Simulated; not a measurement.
Ta3Sb at 2 levels of theory: results, times and hardware

The system is a crystal of composition Ta3Sb. A run at the r²SCAN level (4 atoms, 8×8×10 k mesh) took 26 s, on 1 thread of an Arm Neoverse V2. Every run below took under five minutes.

Cell: 4 atoms, space group Pm-3m, edges of 4.212, 4.212 and 4.219 Å, angles of 90°, 18.71 Å³ per atom. Single points with forces and stress, run with an electronic-structure code. Settings: an 8×8×10 k mesh; no spin polarisation. Each one ran with 1 thread of an Arm Neoverse V2.

Method  Basis        Gap (eV)  Pressure (GPa)  Wall time  Notes
PBE     PAW, 420 eV  none      0.0             62 s       also bands on a path, DOS, Bader charges and populations
r²SCAN  PAW, 500 eV  none      −2.8            26 s

No cost ratio is given, since the runs differ in settings.

The r²SCAN run was launched with:
    dft run input.yaml --threads 1 --pin off --max-ram 2560MiB --backend cpu --events-out ev --progress --plain --runs-dir out

Times are wall-clock times, each measured once on a host shared with other jobs, which makes it rough. The times of the program are those of a development build of December 2026. The results hold for the settings shown, and need not be converged.
